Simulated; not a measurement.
How long does CCSD(T) take for SiPNH4?

SiPNH4 (SMILES N1[SiH2]P1) has 7 atoms, and is taken here as neutral and with spin multiplicity 1. A run at the CCSD(T)/def2-TZVPP level (171 basis functions) finished in 20 s, on 2 threads of an Arm Neoverse V1. Every run below took under a minute.

Neighbour distances include: Si–P 2.19 Å, P–N 1.77 Å, Si–N 1.71 Å, P–H 1.44 Å. Single points, computed with an electronic-structure code. Each one ran with 2 threads of an Arm Neoverse V1.

Method        Basis                       Energy (hartree)  Correlation energy (hartree)  HOMO–LUMO gap (eV)  Dipole (D)  Wall time  Notes
LDA           def2-TZVPP (171 functions)  −685.14352        –                             4.05                –           1.0 s
revPBE-D4     def2-TZVPP (171 functions)  −687.90659        –                             4.15                –           1.6 s
B97M-V        def2-TZVPP (171 functions)  −687.86098        –                             4.57                –           6.5 s
r²SCAN-D4     def2-TZVPP (171 functions)  −687.94760        –                             4.57                1.63        3.9 s      also forces
CAM-B3LYP-D4  def2-TZVPP (171 functions)  −688.01991        –                             8.33                –           2.6 s
HSE06-D4      def2-TZVPP (171 functions)  −687.70187        –                             5.30                –           2.5 s
PBE0-D4       def2-TZVPP (171 functions)  −687.71857        –                             6.07                –           2.1 s
PBE-QIDH      def2-TZVPP (171 functions)  −687.53219        –                             –                   –           3.9 s      11 frozen orbitals
MP2           def2-QZVPP (317 functions)  −687.01309        −0.51809                      –                   –           11 s       11 frozen orbitals
RPA@PBE       def2-TZVPP (171 functions)  −687.26336        −0.83361                      –                   –           3.2 s      11 frozen orbitals
CCSD(T)       def2-TZVPP (171 functions)  −687.01390        −0.54077                      –                   –           20 s       11 frozen orbitals

With matching settings and hardware, PBE-QIDH/def2-TZVPP took about 3.9 times as long as LDA/def2-TZVPP, RPA@PBE/def2-TZVPP about 3.2 times and CCSD(T)/def2-TZVPP about 20 times. No ratio to LDA/def2-TZVPP is drawn for r²SCAN-D4/def2-TZVPP or MP2/def2-QZVPP, since the runs differ in settings.

The CCSD(T)/def2-TZVPP run was launched with:
    dft run in.yaml --threads 2 --pin off --events-out ev --progress --plain --max-ram 4352MiB

Each time is the wall time of a single run on a host shared with other jobs, which makes it rough. The program was a development build of December 2026, and later builds may differ in speed. Unless noted, its times include a search for a lower state from other starts. The results hold for the settings shown, and need not be converged.
